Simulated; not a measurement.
What PBE and CCSD(T) cost for SiBrClF2

SiBrClF2 (SMILES F[Si](F)(Cl)Br) has 5 atoms, and is taken here as neutral and with spin multiplicity 3, which need not be its ground state. A run at the CCSD(T)/cc-pVDZ level (91 basis functions) took 3.5 min, on 1 thread of an Arm Neoverse V2. Every run below took under ten minutes.

Neighbour distances: Si–Br 2.17 Å, Si–Cl 2.01 Å, Si–F 1.57 Å. Single points, computed with an electronic-structure code. Settings: cc-pVDZ (91 functions); unrestricted. Each one ran with 1 thread of an Arm Neoverse V2.

Method    Energy (hartree)  Correlation energy (hartree)  Wall time  Notes
PBE       −3522.56058       –                             36 s
SVWN5     −3516.03755       –                             21 s
r²SCAN    −3523.31558       –                             1.7 min
HF        −3519.64753       –                             27 s
B3LYP     −3523.51582       –                             56 s
PBE0      −3522.70445       –                             49 s
ωB97M-V   −3523.23217       –                             5.7 min
PBE-QIDH  −3522.06876       –                             80 s       21 frozen orbitals
MP2       −3520.35168       −0.70415                      37 s       21 frozen orbitals
RPA@PBE   −3520.68263       −1.11884                      71 s       21 frozen orbitals
CCSD(T)   −3520.39602       −0.74849                      3.5 min    21 frozen orbitals

No ratio to PBE is drawn for the higher levels, because of different settings or searches for a lower state. MP2 gives 94 % of the correlation energy of CCSD(T).

The CCSD(T) run was launched with:
    dft run in.yaml --threads 1 --pin off --max-ram 2610MiB --events-out events.jsonl --progress --plain --runs-dir runs

Each time is the wall time of a single run on a host shared with other jobs, which makes it rough. The program was a development build of December 2026, and later builds may differ in speed. Unless noted, its times include a search for a lower state from other starts. Results belong to these settings; their convergence is not shown here.
